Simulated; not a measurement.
# SiNHF at 10 levels of theory: results, times and hardware

SiNHF has 4 atoms, and is taken here with a charge of +1 and with spin multiplicity 3, which need not be its ground state. A run at the CCSD(T)/def2-QZVPP level (214 basis functions) took 2.8 min, on 4 threads of an Arm Neoverse V1. Every run below took under five minutes.

Neighbour distances: Si–F 1.60 Å, Si–N 1.83 Å, Si–H 1.50 Å. Single points, run with an electronic-structure code. Settings: unrestricted.

| Method | Basis | Energy (hartree) | Correlation energy (hartree) | Wall time | Hardware | Notes |
| --- | --- | --- | --- | --- | --- | --- |
| PBE | cc-pVDZ (51 functions) | −443.93009 | – | 1.0 s | 1 thread, AMD EPYC 7R13 (Zen 3) |  |
| r²SCAN | cc-pVDZ (51 functions) | −444.13966 | – | 2.5 s | 1 thread, AMD EPYC 7R13 (Zen 3) |  |
| HF | cc-pVDZ (51 functions) | −443.02638 | – | 0.91 s | 1 thread, AMD EPYC 7R13 (Zen 3) |  |
| B3LYP | cc-pVDZ (51 functions) | −444.25075 | – | 1.6 s | 1 thread, AMD EPYC 7R13 (Zen 3) |  |
| PBE0 | cc-pVDZ (51 functions) | −443.95182 | – | 1.7 s | 1 thread, AMD EPYC 7R13 (Zen 3) |  |
| ωB97M-V | cc-pVDZ (51 functions) | −444.17510 | – | 6.5 s | 1 thread, AMD EPYC 7R13 (Zen 3) |  |
| B2PLYP | cc-pVDZ (51 functions) | −443.98912 | – | 2.7 s | 1 thread, AMD EPYC 7R13 (Zen 3) | 7 frozen orbitals |
| RPA@PBE | cc-pVDZ (51 functions) | −443.59796 | −0.62613 | 1.8 s | 1 thread, AMD EPYC 7R13 (Zen 3) | 7 frozen orbitals |
| CCSD(T) | cc-pVDZ (51 functions) | −443.42502 | −0.39864 | 8.5 s | 1 thread, AMD EPYC 7R13 (Zen 3) | 7 frozen orbitals |
| CCSD(T) | def2-QZVPP (214 functions) | −443.67323 | −0.54622 | 2.8 min | 4 threads, Arm Neoverse V1 | 7 frozen orbitals |
| CCSDT(Q) | cc-pVDZ (51 functions) | −443.42914 | −0.40275 | 9.5 s | 1 × NVIDIA H100 + 2 threads, AMD EPYC 7R13 (Zen 3) | 7 frozen orbitals |

No ratio to PBE/cc-pVDZ is drawn for the higher levels, because of different hardware or settings or searches for a lower state. ⟨S²⟩ of the unrestricted determinant reaches 2.61, against 2.00 for a pure spin state. CCSDT(Q)/cc-pVDZ lies 4.12 millihartree below CCSD(T)/cc-pVDZ. The T1 diagnostic reaches 0.084, so coupled cluster is less dependable here than usual.

The CCSD(T)/def2-QZVPP run was launched with `dft run in.yaml --threads 4 --pin off --events-out ev --progress --plain --max-ram 9574MiB`.

Each time is the wall time of a single run on a shared host, where other jobs can slow it. Other jobs may have used the GPU too. The times of the program are those of a development build of December 2026. Unless noted, its times include a search for a lower state from other starts. The results hold for the settings shown, and need not be converged.
